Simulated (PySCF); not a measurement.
# How long does B3LYP take for C11H14O?

C11H14O (SMILES CC(C)(C)C(=O)c1ccccc1) has 26 atoms, and is taken here as neutral and with spin multiplicity 1. A run at the B3LYP/def2-SVP level (238 basis functions) finished in 25 s in PySCF, on 1 thread of an Arm Neoverse V2.

Neighbour distances: C–O 1.21 Å, C–C 1.38 to 1.54 Å, C–H 1.08 to 1.09 Å. Single point, computed with PySCF 2.14.0 (with in-house routines). Settings: def2-SVP (238 functions); density fitting. B3LYP took 25 s on 1 thread of an Arm Neoverse V2. Result: energy −502.45767 hartree, HOMO–LUMO gap 5.66 eV, dipole 2.58 D.

The geometry is the same as above. NMR calculation with field gradients and fields on a grid, run with PySCF 2.14.0 (with in-house routines). Settings: 6-31G* (196 functions); density fitting. KT2 took 78 s on 1 thread of an Arm Neoverse V2. Result: mean C shielding 103.3 ppm, mean H shielding 28.98 ppm, HOMO–LUMO gap 3.74 eV.

Times are wall-clock times, each measured once on a shared host, where other jobs can slow it. The results hold for the settings shown, and need not be converged.
